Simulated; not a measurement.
# EuGe2: results and run times by method

The system is a crystal of composition EuGe2. A run at the HSE06 level (3 atoms, 6×6×4 k mesh) finished in 76 s, on 4 threads of an Arm Neoverse V1, building on an earlier run.

Starting cell: 3 atoms, space group P-3m1, edges of 4.125, 4.125 and 4.790 Å, angles of 90°, 90° and 120°, 23.53 Å³ per atom. Relaxations at fixed volume, computed with an electronic-structure code. Further output: populations. Settings: a 6×6×6 k mesh; spin-polarised; started from an earlier run. Each run used 4 threads of an Arm Neoverse V1.

| Method | Basis | Gap (eV) | Net moment (μB) | Wall time | Notes |
| --- | --- | --- | --- | --- | --- |
| LDA+U | PAW, 420 eV | none | 7.00 | 8.2 s | U = 6 eV on Eu |
| PBEsol+U | PAW, 420 eV | none | 7.00 | 8.3 s | U = 6 eV on Eu |
| r²SCAN+rVV10+U | PAW, 500 eV | none | 7.03 | 36 s | U = 4 eV on Eu |

No ratio to LDA+U is drawn for r²SCAN+rVV10+U, since the runs differ in settings.

The cell is the same as at the start above. Single points with forces, stress and populations, run with an electronic-structure code. Settings: plane waves to 420 eV with PAW; a 6×6×4 k mesh; spin-polarised. Hardware for each run: 4 threads of an Arm Neoverse V1.

| Method | Gap (eV) | Pressure (GPa) | Largest force (eV/Å) | Net moment (μB) | Wall time | Notes |
| --- | --- | --- | --- | --- | --- | --- |
| PBE | none | 1.4 | 0.063 | 6.96 | 4.2 s | also fields on a grid |
| HF | none | 10.0 | 0.123 | 7.01 | 2.5 min | started from an earlier run; also DOS |
| HSE06 | none | 1.9 | 0.009 | 6.96 | 76 s | started from an earlier run; also DOS |

No ratio to PBE is drawn for HSE06, since the runs differ in settings.

The HSE06 run was launched with `dft run input.yaml --threads 4 --pin off --max-ram 6144MiB --backend cpu --events-out ev --progress --plain --runs-dir out`.

Times are wall-clock times, each measured once on a shared host, where other jobs can slow it. The program was a development build of December 2026, and later builds may differ in speed. With spin, its times can include a search for a lower state. The results hold for the settings shown, and need not be converged.
